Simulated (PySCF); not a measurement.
# What BLYP and HSE06 cost for C2H3BrK

C2H3BrK has 7 atoms, and is taken here with a charge of +1 and with spin multiplicity 1. A run at the HSE06/def2-TZVP level (161 basis functions) finished in 21 s in PySCF, on 1 thread of an Arm Neoverse N1. Every run below took under a minute.

Neighbour distances include: K–Br 3.27 Å, C–Br 1.90 Å, K–C 3.47 Å, C–C 1.33 Å. Single points, computed with PySCF 2.14.0 (with in-house routines). Settings: def2-TZVP (161 functions); density fitting. Each run used 1 thread of an Arm Neoverse N1.
- BLYP-D3(BJ): 18 s; energy −3251.93663 hartree, HOMO–LUMO gap 4.63 eV
- BP86-D3(BJ): 18 s; energy −3252.27024 hartree, HOMO–LUMO gap 4.94 eV
- TPSS-D3(BJ): 26 s; energy −3251.88867 hartree, HOMO–LUMO gap 5.04 eV
- HSE06: 21 s; energy −3251.37953 hartree, HOMO–LUMO gap 5.93 eV
- LC-ωPBE: 20 s; energy −3251.37979 hartree, HOMO–LUMO gap 10.76 eV
- PBE0-D3(BJ): 8.8 s; energy −3251.37627 hartree, HOMO–LUMO gap 6.66 eV

On like hardware and at like settings, PBE0-D3(BJ) took about 0.48 times as long as BLYP-D3(BJ). A ratio under one can come from fewer iterations or a quieter host. No ratio to BLYP-D3(BJ) is drawn for TPSS-D3(BJ), since the runs differ in settings.

Each time is the wall time of a single run on a shared host, where other jobs can slow it. Results belong to these settings; their convergence is not shown here.
